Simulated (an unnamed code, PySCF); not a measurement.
Timings for C4H13FHfO4: PBE, CCSD(T) and more

C4H13FHfO4 has 23 atoms, and is taken here as neutral and with spin multiplicity 1. A run at the CCSD(T)/def2-TZVP level (388 basis functions) finished in 33 s in the unnamed code, on one NVIDIA H100 GPU and 4 threads of an AMD EPYC 7R13 (Zen 3).

Neighbour distances include: Hf–F 1.98 Å, Hf–O 1.93 to 2.36 Å, C–O 1.38 to 1.41 Å, O–H 0.97 Å. Single points, computed with the unnamed code. Settings: core potential. Each run used one NVIDIA H100 GPU and 4 threads of an AMD EPYC 7R13 (Zen 3).

Method     Basis                      Energy (hartree)  Dipole (D)  Wall time  Notes
LDA        def2-TZVPP                 −605.10671        2.58        2.5 s      also forces
PBE-D4     def2-TZVPP                 −608.91137        2.59        2.7 s      also forces
B97M-V     def2-TZVPP                 −609.39845        2.72        4.5 s      also forces
r²SCAN-D4  def2-TZVPP                 −609.25801        2.69        3.4 s      also forces
B3LYP-D4   def2-TZVPP                 −609.57763        2.74        3.1 s      also forces
PBE0-D4    def2-TZVPP                 −608.89790        2.75        2.9 s      also forces
ωB97M-V    def2-TZVPP                 −609.22933        2.80        5.0 s      also forces
B2PLYP     def2-TZVPP                 −609.02110        –           3.7 s
MP2        def2-TZVPP                 −608.16766        –           2.4 s
CCSD(T)    def2-TZVP (388 functions)  −608.22071        –           33 s

No ratio to PBE-D4/def2-TZVPP is drawn for the higher levels, because of different settings or a GPU on a shared host.

The geometry is the same as above. Single points, run with PySCF 2.14.0. Settings: density fitting; core potential. Each run used 4 threads of an Intel Xeon 6975P-C (Granite Rapids).

Method     Basis                       Energy (hartree)  Correlation energy (hartree)  HOMO–LUMO gap (eV)  Dipole (D)  Notes
PBE-D4     def2-TZVPP (517 functions)  −608.91163        –                             5.32                2.59
r²SCAN-D4  def2-TZVPP (517 functions)  −609.25825        –                             6.19                2.69
ωB97M-V    def2-TZVPP (517 functions)  −609.22958        –                             11.13               2.80
PBE-QIDH   def2-TZVPP (517 functions)  −608.73737        –                             –                   –           9 frozen orbitals
MP2        def2-TZVPP (517 functions)  −608.16726        −2.24335                      –                   –           9 frozen orbitals
CCSD(T)    def2-SVP (223 functions)    −607.10566        −1.86223                      –                   –           9 frozen orbitals

The CCSD(T)/def2-SVP run was launched with:
    python input.py

Each time is the wall time of a single run on a host shared with other jobs, which makes it rough. Other jobs may have used the GPU too. The times of the unnamed code are those of a development build of December 2026. Unless noted, its times include a search for a lower state from other starts. Results belong to these settings; their convergence is not shown here.
